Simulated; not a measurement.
# The cost of calculations on Sn24O49

The system is a supercell of composition Sn24O49 with a charge of +1 per cell. A run at the HSE06 level (73 atoms, 1×1×1 shifted k mesh) took 2.0 min, on one NVIDIA H100 GPU and 4 threads of an AMD EPYC 7R13 (Zen 3). Every run below took under five minutes.

Cell: 73 atoms, edges of 9.538, 9.538 and 9.636 Å, angles of 90°, 12.01 Å³ per atom. Single point with forces, populations and analysis of states, computed with an electronic-structure code. Settings: plane waves to 420 eV with PAW; a 1×1×1 shifted k mesh; spin-polarised; symmetry off. HSE06 took 2.0 min on one NVIDIA H100 GPU and 4 threads of an AMD EPYC 7R13 (Zen 3). Result: gap 1.36 eV, largest force 2.222 eV/Å, net moment 1.00 μB.

The forces show that the atoms are well away from equilibrium.

Starting cell: 73 atoms, edges of 9.538, 9.538 and 9.636 Å, angles of 90°, 12.01 Å³ per atom. Its atoms' positions may differ from those above. Relaxation of the atoms, run with an electronic-structure code. Further output: populations. Settings: plane waves to 420 eV with PAW; a 1×1×1 shifted k mesh; spin-polarised; symmetry off. PBEsol took 68 s on one NVIDIA H100 GPU and 4 threads of an AMD EPYC 7R13 (Zen 3). Result: gap 0.11 eV, net moment 1.00 μB.

The HSE06 run was launched with `dft run in.yaml --threads 4 --pin off --max-ram 61750MiB --runs-dir r --events-out ev --progress --plain --backend cuda --devices 0, --max-vram 37GiB`.

Each time is the wall time of a single run on a shared host, where other jobs can slow it. Other jobs may have used the GPU too. The program was a development build of December 2026, and later builds may differ in speed. With spin, its times can include a search for a lower state. Gaps lie between the cell's highest filled and lowest empty level on the k mesh. The results hold for the settings shown, and need not be converged.
